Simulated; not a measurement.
# What PBE and CCSD(T) cost for CH5BGeO

CH5BGeO (SMILES [BH2][GeH2][CH]=O) has 9 atoms, and is taken here as neutral and with spin multiplicity 3, which need not be its ground state. A run at the CCSD(T)/def2-SVP level (99 basis functions) needed 4.1 min, on 1 thread of an Arm Neoverse V1. Every run below took under five minutes.

Neighbour distances include: Ge–C 2.02 Å, B–Ge 2.05 Å, C–O 1.20 Å, Ge–H 1.53 to 1.54 Å. Single points, computed with an electronic-structure code. Settings: def2-SVP (99 functions); unrestricted. Each run used 1 thread of an Arm Neoverse V1.

| Method | Energy (hartree) | Correlation energy (hartree) | Wall time | Notes |
| --- | --- | --- | --- | --- |
| BLYP | −2217.66948 | – | 28 s |  |
| PBE | −2217.17268 | – | 27 s |  |
| r²SCAN | −2217.57864 | – | 50 s |  |
| HF | −2215.17473 | – | 11 s |  |
| B3LYP | −2217.71075 | – | 26 s |  |
| BHLYP | −2217.55364 | – | 26 s |  |
| PBE0 | −2217.22904 | – | 27 s |  |
| B2PLYP | −2217.12273 | – | 30 s | 12 frozen orbitals |
| MP2 | −2215.75196 | −0.57723 | 13 s | 12 frozen orbitals |
| CCSD(T) | −2215.82317 | −0.64844 | 4.1 min | 12 frozen orbitals |

No ratio to PBE is drawn for the higher levels, because of different settings or searches for a lower state. MP2 gives 89 % of the correlation energy of CCSD(T).

The CCSD(T) run was launched with `dft run in.yaml --threads 1 --pin off --max-ram 2610MiB --events-out events.jsonl --progress --plain --runs-dir runs`.

Each time is the wall time of a single run on a host shared with other jobs, which makes it rough. The program was a development build of December 2026, and later builds may differ in speed. Unless noted, its times include a search for a lower state from other starts. The results hold for the settings shown, and need not be converged.
